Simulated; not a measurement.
# Timings for CH7BFNSi: BLYP, CCSD(T) and more

CH7BFNSi (SMILES C[SiH2]B(N)F) has 12 atoms, and is taken here as neutral and with spin multiplicity 1. A run at the CCSD(T)/def2-TZVPP level (264 basis functions) needed 88 s, on 4 threads of an Intel Xeon Platinum 8375C (Ice Lake). Every run below took under five minutes.

Neighbour distances include: Si–C 1.88 Å, B–Si 2.03 Å, B–F 1.35 Å, B–N 1.39 Å. Single points, computed with an electronic-structure code. Each one ran with 4 threads of an Intel Xeon Platinum 8375C (Ice Lake).

| Method | Basis | Energy (hartree) | Correlation energy (hartree) | HOMO–LUMO gap (eV) | Dipole (D) | Wall time | Notes |
| --- | --- | --- | --- | --- | --- | --- | --- |
| BLYP-D4 | def2-TZVPP (264 functions) | −511.41383 | – | 5.71 | – | 1.6 s |  |
| revPBE-D4 | def2-TZVPP (264 functions) | −511.35609 | – | 5.70 | – | 1.4 s |  |
| B97M-V | def2-TZVPP (264 functions) | −511.36132 | – | 6.18 | – | 6.0 s |  |
| r²SCAN-D4 | def2-TZVPP (264 functions) | −511.32791 | – | 6.21 | 1.97 | 3.1 s | also forces |
| CAM-B3LYP-D4 | def2-TZVPP (264 functions) | −511.39551 | – | 10.32 | – | 2.8 s |  |
| HSE06-D4 | def2-TZVPP (264 functions) | −511.08724 | – | 7.09 | – | 2.5 s |  |
| PBE0-D4 | def2-TZVPP (264 functions) | −511.10585 | – | 7.87 | – | 2.3 s |  |
| PBE-QIDH | def2-TZVPP (264 functions) | −510.98623 | – | – | – | 4.4 s | 9 frozen orbitals |
| MP2 | def2-QZVPP (508 functions) | −510.61401 | −0.92877 | – | – | 17 s | 9 frozen orbitals |
| RPA@PBE | def2-TZVPP (264 functions) | −511.03917 | −1.43138 | – | – | 3.9 s | 9 frozen orbitals |
| CCSD(T) | def2-TZVPP (264 functions) | −510.60686 | −0.94072 | – | – | 88 s | 9 frozen orbitals |

On like hardware and at like settings, PBE-QIDH/def2-TZVPP took about 2.7 times as long as BLYP-D4/def2-TZVPP, RPA@PBE/def2-TZVPP about 2.4 times and CCSD(T)/def2-TZVPP about 53 times. No ratio to BLYP-D4/def2-TZVPP is drawn for r²SCAN-D4/def2-TZVPP or MP2/def2-QZVPP, since the runs differ in settings.

The CCSD(T)/def2-TZVPP run was launched with `dft run in.yaml --threads 4 --pin off --events-out ev --progress --plain --max-ram 10444MiB`.

Each time is the wall time of a single run on a host shared with other jobs, which makes it rough. The times of the program are those of a development build of December 2026. Unless noted, its times include a search for a lower state from other starts. The results hold for the settings shown, and need not be converged.
